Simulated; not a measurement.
# CH8NSi2 at 2 levels of theory: results, times and hardware

CH8NSi2 (SMILES C[NH+]=[SiH][SiH3]) has 12 atoms, and is taken here with a charge of +1 and with spin multiplicity 1. A run at the r²SCAN-D4/def2-SVP level (104 basis functions) took 2.0 s, on 2 threads of an Arm Neoverse V1. Every run below took under ten seconds.

Neighbour distances include: Si–Si 2.36 Å, Si–N 1.68 Å, C–N 1.46 Å, Si–H 1.46 to 1.47 Å. Single points, run with an electronic-structure code. Hardware for each run: 2 threads of an Arm Neoverse V1.
- r²SCAN-D4 (def2-SVP, 104 functions; no search from other starts): 2.0 s; energy −676.02231 hartree
- HF (STO-3G, 36 functions): 0.14 s; energy −666.87331 hartree

No cost ratio is given, since the runs differ in settings.

The r²SCAN-D4/def2-SVP run was launched with `dft run input.yaml --threads 2 --pin off --max-ram 4350MiB --events-out events.jsonl --progress --plain --runs-dir runs`.

Each time is the wall time of a single run on a host shared with other jobs, which makes it rough. The times of the program are those of a development build of December 2026. Unless noted, its times include a search for a lower state from other starts. Results belong to these settings; their convergence is not shown here.
